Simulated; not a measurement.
# Timings for C3H11GaO2Si: BHLYP and ωB97

C3H11GaO2Si has 18 atoms, and is taken here with a charge of −1 and with spin multiplicity 2. A run at the ωB97/cc-pVTZ-DK level (381 basis functions) needed 14 s, on one NVIDIA H100 GPU and 2 threads of an AMD EPYC 7R13 (Zen 3). Every run below took under a minute.

Neighbour distances include: Ga–C 2.03 Å, Si–O 1.63 Å, C–O 1.39 to 1.44 Å, C–C 1.51 Å. Single point, computed with an electronic-structure code. Settings: def2-SVPD (256 functions); unrestricted. BHLYP-D3(BJ)-ATM took 26 s on 2 threads of an AMD EPYC 7R13 (Zen 3). Result: energy −2485.01705 hartree.

Another geometry was used too. Neighbour distances include: Ga–C 2.15 Å, Si–O 1.56 Å, C–O 1.37 to 1.39 Å, C–C 1.48 Å. No bond of normal length joins C3H10GaO2Si and H, which come within 1.82 Å. The geometry need not be a minimum. Single point with forces, computed with an electronic-structure code. Settings: cc-pVTZ-DK (381 functions); unrestricted. ωB97 took 14 s on one NVIDIA H100 GPU and 2 threads of an AMD EPYC 7R13 (Zen 3). Result: energy −2505.63217 hartree.

The ωB97/cc-pVTZ-DK run was launched with `dft run in.yaml --threads 2 --pin off --events-out ev --progress --plain --max-ram 22528MiB --backend cuda --devices 0, --max-vram 18GiB`.

Times are wall-clock times, each measured once on a host shared with other jobs, which makes it rough. Other jobs may have used the GPU too. The program was a development build of December 2026, and later builds may differ in speed. Unless noted, its times include a search for a lower state from other starts. The results hold for the settings shown, and need not be converged.
